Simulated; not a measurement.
# What PBE and CCSD(T) cost for CH5OSb

CH5OSb (SMILES C=O.[SbH3]) has 8 atoms, and is taken here as neutral and with spin multiplicity 1. A run at the CCSD(T)/def2-TZVPPD level (218 basis functions) needed 64 s, on 4 threads of an Arm Neoverse V2.

Neighbour distances: C–O 1.20 Å, Sb–H 1.71 to 1.72 Å, C–H 1.11 Å. No bond of normal length joins CH2O and SbH3, which come within 2.50 Å. Single points, computed with an electronic-structure code. Settings: core potential. Each one ran with 4 threads of an Arm Neoverse V2.

| Method | Basis | Energy (hartree) | Correlation energy (hartree) | HOMO–LUMO gap (eV) | Wall time | Notes |
| --- | --- | --- | --- | --- | --- | --- |
| PBE-D4 | def2-TZVPPD (218 functions) | −356.44380 | – | – | 1.1 s |  |
| revPBE-D4 | def2-TZVPPD (218 functions) | −356.61176 | – | – | 1.2 s |  |
| B97M-V | def2-TZVPPD (218 functions) | −356.56238 | – | – | 4.4 s |  |
| r²SCAN-D4 | def2-TZVPPD (218 functions) | −356.61148 | – | – | 2.1 s |  |
| B3LYP-D4 | def2-TZVPPD (218 functions) | −356.68314 | – | – | 1.6 s |  |
| PBE0-D4 | def2-TZVPPD (218 functions) | −356.45693 | – | 5.65 | 1.4 s |  |
| ωB97M-V | def2-TZVPPD (218 functions) | −356.48899 | – | – | 4.7 s |  |
| B2PLYP | def2-TZVPPD (218 functions) | −356.28717 | – | – | 3.0 s | 6 frozen orbitals |
| MP2 | def2-QZVPPD (382 functions) | −355.94064 | −1.03437 | – | 8.0 s | 6 frozen orbitals |
| CCSD(T) | def2-TZVPPD (218 functions) | −355.71569 | −0.81630 | – | 64 s | 6 frozen orbitals |

At the same numerical settings on the same kind of machine, ωB97M-V/def2-TZVPPD took about 4.1 times as long as PBE-D4/def2-TZVPPD, B2PLYP/def2-TZVPPD about 2.7 times and CCSD(T)/def2-TZVPPD about 55 times. No ratio to PBE-D4/def2-TZVPPD is drawn for MP2/def2-QZVPPD, since the runs differ in settings.

The CCSD(T)/def2-TZVPPD run was launched with `dft run in.yaml --threads 4 --pin off --events-out ev --progress --plain --max-ram 9574MiB`.

Times are wall-clock times, each measured once on a shared host, where other jobs can slow it. The times of the program are those of a development build of December 2026. Unless noted, its times include a search for a lower state from other starts. Results belong to these settings; their convergence is not shown here.
